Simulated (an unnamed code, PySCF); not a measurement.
# Timings for C5H7Cl2F: r²SCAN, CCSD(T) and more

C5H7Cl2F (SMILES C=C(C)CC(F)(Cl)Cl) has 15 atoms, and is taken here as neutral and with spin multiplicity 1. A run at the CCSD(T)/def2-SVP level (155 basis functions) took 54 s in the unnamed code, on 4 threads of an Arm Neoverse V1.

Neighbour distances: C–Cl 1.81 Å, C–F 1.35 Å, C–C 1.35 to 1.53 Å, C–H 1.10 to 1.11 Å. Single points, run with the unnamed code. Hardware for each run: 4 threads of an Arm Neoverse V1.
- MP2 (def2-TZVPP, 368 functions; 16 frozen orbitals): 18 s; energy −1213.42562 hartree, correlation energy −1.46726 hartree
- CCSD(T) (def2-SVP, 155 functions; 16 frozen orbitals): 54 s; energy −1212.56034 hartree, correlation energy −1.25631 hartree

No ratio is drawn from the two times, since the runs differ in settings.

Another geometry was used too. Neighbour distances: C–Cl 1.78 to 1.79 Å, C–F 1.35 Å, C–C 1.32 to 1.52 Å, C–H 1.08 to 1.09 Å. TDDFT calculation with polarisability and fields on a grid, computed with PySCF 2.14.0 (with in-house routines). Settings: def2-SVPD (233 functions); density fitting; PBE0 (6 singlets and 2 triplets). Result: lowest singlet excitation 6.07 eV, HOMO–LUMO gap 6.93 eV.

Neighbour distances: C–Cl 1.78 to 1.79 Å, C–F 1.35 Å, C–C 1.32 to 1.52 Å, C–H 1.08 to 1.09 Å. Single point, computed with the unnamed code. Settings: def2-SVP (155 functions); no search from other starts. r²SCAN-D4 took 2.7 s on 4 threads of an Arm Neoverse V1. Result: energy −1214.24204 hartree.

The CCSD(T)/def2-SVP run was launched with `dft run input.yaml --threads 4 --pin off --max-ram 7830MiB --events-out events.jsonl --progress --plain --runs-dir runs`.

Times are wall-clock times, each measured once on a host shared with other jobs, which makes it rough. The times of the unnamed code are those of a development build of December 2026. Unless noted, its times include a search for a lower state from other starts. The results hold for the settings shown, and need not be converged.
